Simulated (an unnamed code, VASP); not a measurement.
# ZrTiNi2: results and run times by method

The system is a crystal of composition ZrTiNi2. A run at the r²SCAN level (4 atoms, 12×8×12 k mesh) took 32 min in VASP, with 1 MPI rank on an AMD EPYC (Zen 5).

Cell: 4 atoms, space group Amm2, edges of 4.084, 5.091 and 5.091 Å, angles of 35.6°, 90° and 90°, 15.41 Å³ per atom. Single point with forces, stress and analysis of states, run with the unnamed code. Settings: plane waves to 420 eV with PAW; a 10×14×14 k mesh; no spin polarisation; PBE. Result: no gap, pressure −0.3 GPa, largest force 0.103 eV/Å.

Another cell: 4 atoms, space group Amm2, edges of 3.114, 4.084 and 5.091 Å, angles of 90°, 107.8° and 90°, 15.41 Å³ per atom. Single point with forces, stress and fields on a grid, computed with VASP 6.6.1. Settings: plane waves to 660 eV with PAW (Ni, Ti_sv, Zr_sv); a 12×8×12 k mesh; no spin polarisation. r²SCAN took 32 min with 1 MPI rank on an AMD EPYC (Zen 5). Result: no gap, pressure −3.3 GPa, largest force 0.221 eV/Å.

The time of r²SCAN includes a first step with PBE, which took 7.5 min.

Each step of the r²SCAN run was launched with `mpirun -np 1 vasp_std > vasp.out`.

Each time is the wall time of a single run on a shared host, where other jobs can slow it. Results belong to these settings; their convergence is not shown here.
